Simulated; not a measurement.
# What PBE and CCSD(T) cost for CH4FNSi

CH4FNSi (SMILES C#N.F[SiH3]) has 8 atoms, and is taken here as neutral and with spin multiplicity 1. A run at the CCSD(T)/def2-TZVPPD level (230 basis functions) needed 70 s, on 4 threads of an Arm Neoverse V1. Every run below took under five minutes.

Neighbour distances: Si–F 1.61 Å, C–N 1.15 Å, Si–H 1.48 Å, C–H 1.07 Å. No bond of normal length joins CHN and SiH3F, which come within 2.09 Å. Single points, computed with an electronic-structure code. Each one ran with 4 threads of an Arm Neoverse V1.

| Method | Basis | Energy (hartree) | Correlation energy (hartree) | HOMO–LUMO gap (eV) | Wall time | Notes |
| --- | --- | --- | --- | --- | --- | --- |
| BLYP-D4 | def2-TZVPPD (230 functions) | −484.68333 | – | – | 1.6 s |  |
| PBE-D4 | def2-TZVPPD (230 functions) | −484.34216 | – | – | 1.4 s |  |
| B97M-V | def2-TZVPPD (230 functions) | −484.58710 | – | – | 6.0 s |  |
| r²SCAN-D4 | def2-TZVPPD (230 functions) | −484.58232 | – | – | 2.7 s |  |
| HF | STO-3G (28 functions) | −477.06655 | – | – | 0.10 s |  |
| HSE06-D4 | def2-TZVPPD (230 functions) | −484.35676 | – | – | 2.1 s |  |
| PBE0-D4 | def2-TZVPPD (230 functions) | −484.37289 | – | 9.23 | 1.9 s |  |
| ωB97M-V | def2-TZVPPD (230 functions) | −484.62572 | – | – | 6.0 s |  |
| B2PLYP | def2-TZVPPD (230 functions) | −484.46915 | – | – | 3.6 s | 8 frozen orbitals |
| MP2 | def2-QZVPPD (400 functions) | −483.95080 | −0.78363 | – | 12 s | 8 frozen orbitals |
| CCSD(T) | def2-TZVPPD (230 functions) | −483.93438 | −0.78484 | – | 70 s | 8 frozen orbitals |

At the same numerical settings on the same kind of machine, ωB97M-V/def2-TZVPPD took about 4.5 times as long as PBE-D4/def2-TZVPPD, B2PLYP/def2-TZVPPD about 2.6 times and CCSD(T)/def2-TZVPPD about 52 times. No ratio to PBE-D4/def2-TZVPPD is drawn for MP2/def2-QZVPPD, since the runs differ in settings.

The CCSD(T)/def2-TZVPPD run was launched with `dft run in.yaml --threads 4 --pin off --events-out ev --progress --plain --max-ram 9574MiB`.

Each time is the wall time of a single run on a host shared with other jobs, which makes it rough. The times of the program are those of a development build of December 2026. Unless noted, its times include a search for a lower state from other starts. The results hold for the settings shown, and need not be converged.
